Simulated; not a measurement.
# CNaOSi: results and run times by method

CNaOSi (SMILES [C]12[O]3->[Na]1[Si]23) has 4 atoms, and is taken here as neutral and with spin multiplicity 2. A run at the r²SCAN-D4/def2-SVP level (61 basis functions) took 8.4 s, on 1 thread of an Arm Neoverse N1. Every run below took under ten seconds.

Neighbour distances include: Na–Si 2.78 Å, Si–O 1.73 Å, Si–C 1.81 Å, Na–O 1.96 Å. Single points, computed with an electronic-structure code. Settings: unrestricted. Hardware for each run: 1 thread of an Arm Neoverse N1.

| Method | Basis | Energy (hartree) | Wall time | Notes |
| --- | --- | --- | --- | --- |
| r²SCAN-D4 | def2-SVP (61 functions) | −564.63196 | 8.4 s | no search from other starts |
| HF | STO-3G (28 functions) | −556.54131 | 1.0 s |  |

No cost ratio is given, since the runs differ in settings.

The r²SCAN-D4/def2-SVP run was launched with `dft run input.yaml --threads 1 --pin off --max-ram 2610MiB --events-out events.jsonl --progress --plain --runs-dir runs`.

Times are wall-clock times, each measured once on a host shared with other jobs, which makes it rough. The times of the program are those of a development build of December 2026. Unless noted, its times include a search for a lower state from other starts. Results belong to these settings; their convergence is not shown here.
